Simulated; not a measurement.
# CH3Ge: results and run times by method

CH3Ge has 5 atoms, and is taken here with a charge of +1 and with spin multiplicity 1. A run at the CCSDT(Q)/cc-pVDZ level (56 basis functions) took 6.0 s, on 1 thread of an Intel Xeon 6975P-C (Granite Rapids). Every run below took under five minutes.

Neighbour distances: Ge–C 1.98 Å, Ge–H 1.54 Å. Single points, run with an electronic-structure code.

| Method | Basis | Energy (hartree) | Correlation energy (hartree) | Wall time | Hardware | Notes |
| --- | --- | --- | --- | --- | --- | --- |
| PBE | cc-pVTZ (115 functions) | −2116.01594 | – | 26 s | 1 thread, AMD EPYC 7R13 (Zen 3) | unrestricted |
| r²SCAN | cc-pVTZ (115 functions) | −2116.35353 | – | 52 s | 1 thread, AMD EPYC 7R13 (Zen 3) | unrestricted |
| HF | cc-pVTZ (115 functions) | −2114.52633 | – | 14 s | 1 thread, AMD EPYC 7R13 (Zen 3) | unrestricted |
| B3LYP | cc-pVTZ (115 functions) | −2116.44132 | – | 19 s | 1 thread, AMD EPYC 7R13 (Zen 3) | unrestricted |
| PBE0 | cc-pVTZ (115 functions) | −2116.07146 | – | 21 s | 1 thread, AMD EPYC 7R13 (Zen 3) | unrestricted |
| ωB97M-V | cc-pVTZ (115 functions) | −2116.24451 | – | 72 s | 1 thread, AMD EPYC 7R13 (Zen 3) | unrestricted |
| PBE-QIDH | cc-pVTZ (115 functions) | −2115.67552 | – | 29 s | 1 thread, AMD EPYC 7R13 (Zen 3) | 15 frozen orbitals; unrestricted |
| RPA@PBE | cc-pVTZ (115 functions) | −2114.91337 | −0.45312 | 36 s | 1 thread, AMD EPYC 7R13 (Zen 3) | 15 frozen orbitals; unrestricted |
| CCSD(T) | cc-pVDZ (56 functions) | −2114.64718 | −0.20339 | 26 s | 1 thread, Intel Xeon 6975P-C (Granite Rapids) | 15 frozen orbitals; unrestricted; also forces |
| CCSDT(Q) | cc-pVDZ (56 functions) | −2114.65036 | −0.22797 | 6.0 s | 1 thread, Intel Xeon 6975P-C (Granite Rapids) | 15 frozen orbitals |

No ratio to PBE/cc-pVTZ is drawn for the higher levels, because of different hardware or settings or searches for a lower state. ⟨S²⟩ of the unrestricted determinant reaches 0.80, against 0.00 for a pure spin state. The T1 diagnostic reaches 0.080, so coupled cluster is less dependable here than usual.

The CCSDT(Q)/cc-pVDZ run was launched with `dft run in.yaml --threads 1 --pin off --events-out ev --progress --plain --max-ram 2393MiB`.

Times are wall-clock times, each measured once on a shared host, where other jobs can slow it. The times of the program are those of a development build of December 2026. Unless noted, its times include a search for a lower state from other starts. The results hold for the settings shown, and need not be converged.
